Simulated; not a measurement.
# How long does CCSD(T) take for HfSiN4H12O4?

HfSiN4H12O4 has 22 atoms, and is taken here as neutral and with spin multiplicity 1. A run at the CCSD(T)/def2-TZVPP level finished in 98 s, on one NVIDIA H100 GPU and 4 threads of an AMD EPYC 7R13 (Zen 3). Every run below took under five minutes.

Neighbour distances include: Hf–O 2.38 Å, Hf–N 2.04 to 2.13 Å, Si–O 1.63 to 1.73 Å, O–H 0.96 to 1.00 Å. Single points, computed with an electronic-structure code. Settings: def2-TZVPP; core potential. Each run used one NVIDIA H100 GPU and 4 threads of an AMD EPYC 7R13 (Zen 3).

| Method | Energy (hartree) | Dipole (D) | Wall time | Notes |
| --- | --- | --- | --- | --- |
| PBE-D4 | −864.60592 | 4.34 | 5.0 s | also forces |
| r²SCAN-D4 | −865.04948 | 4.33 | 4.2 s | also forces |
| B3LYP-D4 | −865.38351 | 4.33 | 4.7 s | also forces |
| PBE0-D4 | −864.60722 | 4.33 | 5.0 s | also forces |
| ωB97M-V | −865.03973 | 4.22 | 6.8 s | also forces |
| PBE-QIDH | −864.36986 | – | 5.3 s |  |
| MP2 | −863.61314 | – | 4.5 s |  |
| CCSD(T) | −863.73396 | – | 98 s |  |

No ratio to PBE-D4 is drawn for the higher levels, because of different settings or a GPU on a shared host.

Each time is the wall time of a single run on a host shared with other jobs, which makes it rough. Other jobs may have used the GPU too. The times of the program are those of a development build of December 2026. Unless noted, its times include a search for a lower state from other starts. The results hold for the settings shown, and need not be converged.
